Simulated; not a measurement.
# The cost of calculations on C6H5BCl2

C6H5BCl2 has 14 atoms, and is taken here with a charge of −1 and with spin multiplicity 2. A run at the PBE0-D4/def2-TZVPD level (396 basis functions) took 7.5 s, on one NVIDIA H100 GPU and 2 threads of an AMD EPYC 7R13 (Zen 3). Every run below took under a minute.

Neighbour distances: B–Cl 1.77 Å, C–C 1.40 to 1.42 Å, B–C 1.55 Å, C–H 1.10 Å. Single points, computed with an electronic-structure code. Settings: def2-TZVPD (396 functions); unrestricted; no search from other starts. Hardware for each run: one NVIDIA H100 GPU and 2 threads of an AMD EPYC 7R13 (Zen 3).

| Method | Energy (hartree) | Wall time | Notes |
| --- | --- | --- | --- |
| PBE-D4 | −1176.44135 | 4.8 s | started from an earlier run |
| PBE0-D4 | −1176.53765 | 7.5 s |  |
| ωB97M-V | −1176.98629 | 14 s | started from an earlier run |

No ratio to PBE-D4 is drawn for PBE0-D4 or ωB97M-V, because of different settings or a start from an earlier run. The highest filled level lies above zero in at least one run, where the extra charge is then held only by the finite basis.

The PBE0-D4 run was launched with `dft run in.yaml --threads 2 --pin off --events-out ev --progress --plain --max-ram 32768MiB --backend cuda --devices 0, --max-vram 18GiB`.

Each time is the wall time of a single run on a shared host, where other jobs can slow it. Other jobs may have used the GPU too. The program was a development build of December 2026, and later builds may differ in speed. The results hold for the settings shown, and need not be converged.
